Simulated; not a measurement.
# C5H7NO2S: results and run times by method

C5H7NO2S (SMILES COc1ncsc1OC) has 16 atoms, and is taken here as neutral and with spin multiplicity 1. A run at the CCSD(T)/def2-SVP level (165 basis functions) took 3.7 min, on 2 threads of an Intel Xeon at 2.5 GHz (Skylake/Cascade Lake). Every run below took under five minutes.

Neighbour distances include: C–S 1.74 to 1.75 Å, C–O 1.34 to 1.42 Å, C–N 1.30 to 1.36 Å, C–C 1.39 Å. Single points, run with an electronic-structure code. Hardware for each run: 2 threads of an Intel Xeon at 2.5 GHz (Skylake/Cascade Lake).

| Method | Basis | Energy (hartree) | Correlation energy (hartree) | Wall time | Notes |
| --- | --- | --- | --- | --- | --- |
| MP2 | def2-TZVPP (388 functions) | −796.88243 | −1.65931 | 72 s | 13 frozen orbitals |
| CCSD(T) | def2-SVP (165 functions) | −796.05707 | −1.43637 | 3.7 min | 13 frozen orbitals |

No cost ratio is given, since the runs differ in settings.

Another geometry was used too. Neighbour distances include: C–S 1.73 Å, C–O 1.35 to 1.41 Å, C–N 1.28 to 1.35 Å, C–C 1.38 Å. Single point, run with an electronic-structure code. Settings: def2-SVP (165 functions); no search from other starts. r²SCAN-D4 took 7.8 s on 2 threads of an Intel Xeon at 2.5 GHz (Skylake/Cascade Lake). Result: energy −797.42525 hartree, HOMO–LUMO gap 3.65 eV.

The CCSD(T)/def2-SVP run was launched with `dft run input.yaml --threads 2 --pin off --max-ram 5220MiB --events-out events.jsonl --progress --plain --runs-dir runs`.

Each time is the wall time of a single run on a shared host, where other jobs can slow it. The program was a development build of December 2026, and later builds may differ in speed. Unless noted, its times include a search for a lower state from other starts. The results hold for the settings shown, and need not be converged.
